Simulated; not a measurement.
# What PBE and PBE0 cost for C4H6Be

C4H6Be has 11 atoms, and is taken here with a charge of −1 and with spin multiplicity 2. A run at the PBE0-D4/def2-TZVPD level (224 basis functions) took 34 s, on 2 threads of an Arm Neoverse N1, building on an earlier run. Every run below took under a minute.

Neighbour distances: C–C 1.35 Å, Be–C 1.67 Å, C–H 1.10 Å. Single points, computed with an electronic-structure code. Settings: def2-TZVPD (224 functions); unrestricted; no search from other starts; started from an earlier run. Hardware for each run: 2 threads of an Arm Neoverse N1.

| Method | Energy (hartree) | Wall time |
| --- | --- | --- |
| PBE-D4 | −170.52126 | 26 s |
| r²SCAN-D4 | −170.65194 | 49 s |
| PBE0-D4 | −170.53887 | 34 s |

No ratio to PBE-D4 is drawn for r²SCAN-D4 or PBE0-D4, because of a start from an earlier run. The highest filled level lies above zero in at least one run, where the extra charge is then held only by the finite basis.

The PBE0-D4 run was launched with `dft run in.yaml --threads 2 --pin off --events-out ev --progress --plain --max-ram 4352MiB`.

Each time is the wall time of a single run on a shared host, where other jobs can slow it. The program was a development build of December 2026, and later builds may differ in speed. Results belong to these settings; their convergence is not shown here.
